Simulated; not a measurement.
The cost of calculations on SnH3Cl

SnH3Cl has 5 atoms, and is taken here with a charge of −1 and with spin multiplicity 2. A run at the CCSD(T)/def2-TZVPD level (129 basis functions) needed 34 s, on 4 threads of an Arm Neoverse V2, building on an earlier run. Every run below took under a minute.

Neighbour distances: Sn–Cl 2.33 Å, Sn–H 1.70 Å. Single points, computed with an electronic-structure code. Settings: def2-TZVPD (129 functions); unrestricted; core potential. Each run used 4 threads of an Arm Neoverse V2.

Method     Energy (hartree)  Correlation energy (hartree)  Wall time  Notes
PBE-D4     −676.12759        –                             1.5 s      no search from other starts; started from an earlier run
r²SCAN-D4  −676.36988        –                             3.2 s      no search from other starts; started from an earlier run
PBE0-D4    −676.17479        –                             2.9 s
CCSD(T)    −675.17159        −0.58133                      34 s       9 frozen orbitals; no search from other starts; started from an earlier run

No ratio to PBE-D4 is drawn for r²SCAN-D4, PBE0-D4 or CCSD(T), because of different settings or a start from an earlier run. The highest filled level lies above zero in at least one run, where the extra charge is then held only by the finite basis.

The CCSD(T) run was launched with:
    dft run in.yaml --threads 4 --pin off --events-out ev --progress --plain --max-ram 3916MiB

Times are wall-clock times, each measured once on a shared host, where other jobs can slow it. The times of the program are those of a development build of December 2026. Unless noted, its times include a search for a lower state from other starts. Results belong to these settings; their convergence is not shown here.
